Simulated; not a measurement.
# Mg3MnH7 at 2 levels of theory: results, times and hardware

The system is a periodic cell of composition Mg3MnH7. A relaxation of cell and atoms at the r²SCAN level (22 atoms, 6×6×4 k mesh) needed 2.2 min, on 1 thread of an Arm Neoverse V1. Every run below took under five minutes.

Starting cell: 22 atoms, space group P6_3/mmc, edges of 4.642, 4.642 and 10.189 Å, angles of 90°, 90° and 120°, 8.64 Å³ per atom. Relaxations of cell and atoms, computed with an electronic-structure code. Settings: a 6×6×4 k mesh; no spin polarisation.

| Method | Basis | Relaxed volume (Å³/atom) | Gap (eV) | Wall time | Hardware |
| --- | --- | --- | --- | --- | --- |
| PBE | PAW, 420 eV | 8.86 | 1.62 | 52 s | 1 thread, Intel Xeon 6975P-C (Granite Rapids) |
| r²SCAN | PAW, 500 eV | 8.67 | 2.10 | 2.2 min | 1 thread, Arm Neoverse V1 |

No cost ratio is given, since the runs differ in hardware and settings.

The r²SCAN run was launched with `dft run input.yaml --threads 1 --pin off --max-ram 2560MiB --backend cpu --events-out ev --progress --plain --runs-dir out`.

Each time is the wall time of a single run on a shared host, where other jobs can slow it. The times of the program are those of a development build of December 2026. Gaps are read on the k mesh, which can miss the band edges. The results hold for the settings shown, and need not be converged.
